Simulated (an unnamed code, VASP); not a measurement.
# BaTa2As4: PBEsol and r²SCAN

The system is a crystal of composition BaTa2As4. A relaxation of cell and atoms at the r²SCAN+rVV10 level (7 atoms, 6×6×6 k mesh) needed 3.4 min in the unnamed code, on 4 threads of an Arm Neoverse V1.

Starting cell: 7 atoms, space group I-4, edges of 6.646 Å, angles of 118.3°, 118.3° and 93°, 30.38 Å³ per atom. Relaxation of cell and atoms, run with the unnamed code. Further output: fields on a grid. Settings: plane waves to 500 eV with PAW; a 6×6×6 k mesh; no spin polarisation. r²SCAN+rVV10 took 3.4 min on 4 threads of an Arm Neoverse V1. Result: relaxed volume 31.84 Å³/atom, gap 1.18 eV.

The cell is the same as at the start above. Single point with forces and stress, computed with VASP 6.6.1. Settings: plane waves to 500 eV with PAW (As, Ba_sv, Ta_pv); a 6×6×6 k mesh; no spin polarisation; PBEsol. Result: gap 0.87 eV, pressure 0.4 GPa, largest force 0.034 eV/Å.

The r²SCAN+rVV10 run was launched with `dft run input.yaml --threads 4 --pin off --max-ram 4608MiB --backend cpu --events-out ev --progress --plain --runs-dir out`.

Times are wall-clock times, each measured once on a shared host, where other jobs can slow it. The times of the unnamed code are those of a development build of December 2026. Gaps are read on the k mesh, which can miss the band edges. The results hold for the settings shown, and need not be converged.
